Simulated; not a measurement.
# What PBEsol and HSE06 cost for Mg3Zn13O16

The system is a periodic cell of composition Mg3Zn13O16. A run at the HSE06 level (96 atoms, 1×1×1 k mesh) finished in 52 s, on one NVIDIA H100 GPU and 4 threads of an AMD EPYC 7R13 (Zen 3). Every run below took under a minute.

Cell: 96 atoms, space group P1, edges of 9.718, 11.215 and 10.391 Å, angles of 90°, 11.80 Å³ per atom. Single point with forces, populations and analysis of states, run with an electronic-structure code. Settings: plane waves to 420 eV with PAW; a 1×1×1 k mesh; no spin polarisation. HSE06 took 52 s on one NVIDIA H100 GPU and 4 threads of an AMD EPYC 7R13 (Zen 3). Result: gap 2.97 eV, largest force 0.185 eV/Å.

Starting cell: 96 atoms, space group P1, edges of 9.731, 11.236 and 10.357 Å, angles of 90°, 11.80 Å³ per atom. Relaxation of the atoms and part of the cell, computed with an electronic-structure code. Further output: populations. Settings: plane waves to 420 eV with PAW; a 1×1×1 shifted k mesh; no spin polarisation; symmetry off. PBEsol took 12 s on one NVIDIA H100 GPU and 4 threads of an AMD EPYC 7R13 (Zen 3). Result: relaxed volume 11.80 Å³/atom, gap 2.08 eV.

The HSE06 run was launched with `dft run in.yaml --threads 4 --pin off --max-ram 42750MiB --runs-dir r --events-out ev --progress --plain --backend cuda --devices 0, --max-vram 37GiB`.

Times are wall-clock times, each measured once on a shared host, where other jobs can slow it. Other jobs may have used the GPU too. The times of the program are those of a development build of December 2026. Gaps are read on the k mesh, which can miss the band edges. The results hold for the settings shown, and need not be converged.
